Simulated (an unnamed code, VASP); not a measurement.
# IrGa: results and run times by method

The system is a crystal of composition IrGa. A run at the r²SCAN level (2 atoms, 18×18×12 k mesh) took 27 s in the unnamed code, on 1 thread of an Arm Neoverse V1.

Starting cell: 2 atoms, space group P-6m2, edges of 4.459, 4.459 and 2.080 Å, angles of 90°, 90° and 120°, 17.91 Å³ per atom. Relaxation of cell and atoms, run with VASP 6.6.1. Settings: plane waves to 500 eV with PAW (Ga_d, Ir); a 6×6×8 k mesh; no spin polarisation; PBE. Result: relaxed volume 16.57 Å³/atom, no gap.

Another cell: 2 atoms, space group P-6m2, edges of 2.940, 2.940 and 3.956 Å, angles of 90°, 90° and 120°, 14.80 Å³ per atom. Single point with forces and stress, run with the unnamed code. Settings: plane waves to 500 eV with PAW; an 18×18×12 k mesh; no spin polarisation. r²SCAN took 27 s on 1 thread of an Arm Neoverse V1. Result: no gap, pressure −5.9 GPa.

The r²SCAN run was launched with `dft run input.yaml --threads 1 --pin off --max-ram 2560MiB --backend cpu --events-out ev --progress --plain --runs-dir out`.

Times are wall-clock times, each measured once on a shared host, where other jobs can slow it. The times of the unnamed code are those of a development build of December 2026. The results hold for the settings shown, and need not be converged.
